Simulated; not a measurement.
# The cost of calculations on Si4N4O2

Si4N4O2 has 10 atoms, and is taken here with a charge of −1 and with spin multiplicity 2. A run at the B3LYP-D4/def2-SVP level (156 basis functions) needed 6.5 s, on 4 threads of an Arm Neoverse V1, building on an earlier run. Every run below took under ten seconds.

Neighbour distances: Si–Si 2.36 to 2.37 Å, Si–O 1.52 Å, Si–N 1.64 to 1.85 Å. Single points, run with an electronic-structure code. Settings: def2-SVP (156 functions); unrestricted; no search from other starts. Each one ran with 4 threads of an Arm Neoverse V1.

| Method | Energy (hartree) | Wall time | Notes |
| --- | --- | --- | --- |
| PBE-D4 | −1525.95882 | 4.5 s | started from an earlier run |
| B3LYP-D4 | −1526.97743 | 6.5 s | started from an earlier run |
| PBE0-D4 | −1526.02806 | 7.0 s |  |

No ratio to PBE-D4 is drawn for B3LYP-D4 or PBE0-D4, because of different settings or a start from an earlier run. The highest filled level lies above zero in at least one run, where the extra charge is then held only by the finite basis.

The B3LYP-D4 run was launched with `dft run in.yaml --threads 4 --pin off --events-out ev --progress --plain --max-ram 4787MiB`.

Each time is the wall time of a single run on a host shared with other jobs, which makes it rough. The program was a development build of December 2026, and later builds may differ in speed. Results belong to these settings; their convergence is not shown here.
